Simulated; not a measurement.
# What PBE and PBE0 cost for Ga6P6H18

Ga6P6H18 has 30 atoms, and is taken here with a charge of −1 and with spin multiplicity 2. A run at the PBE0-D4/def2-TZVP level (618 basis functions) needed 8.5 s, on one NVIDIA H100 GPU and 2 threads of an AMD EPYC 7R13 (Zen 3). Every run below took under ten seconds.

Neighbour distances: Ga–P 2.35 to 2.42 Å, Ga–H 1.57 to 1.59 Å, P–H 1.43 Å. Single points, computed with an electronic-structure code. Settings: def2-TZVP (618 functions); unrestricted; no search from other starts; density fitting. Each one ran with one NVIDIA H100 GPU and 2 threads of an AMD EPYC 7R13 (Zen 3).

| Method | Energy (hartree) | Wall time | Notes |
| --- | --- | --- | --- |
| PBE-D4 | −13605.72351 | 6.0 s | started from an earlier run |
| PBE0-D4 | −13606.15173 | 8.5 s |  |

No ratio is drawn from the two times, since the runs differ in settings. The highest filled level lies above zero in at least one run, where the extra charge is then held only by the finite basis.

The PBE0-D4 run was launched with `dft run in.yaml --threads 2 --pin off --events-out ev --progress --plain --max-ram 32768MiB --backend cuda --devices 0, --max-vram 18GiB`.

Each time is the wall time of a single run on a host shared with other jobs, which makes it rough. Other jobs may have used the GPU too. The program was a development build of December 2026, and later builds may differ in speed. The results hold for the settings shown, and need not be converged.
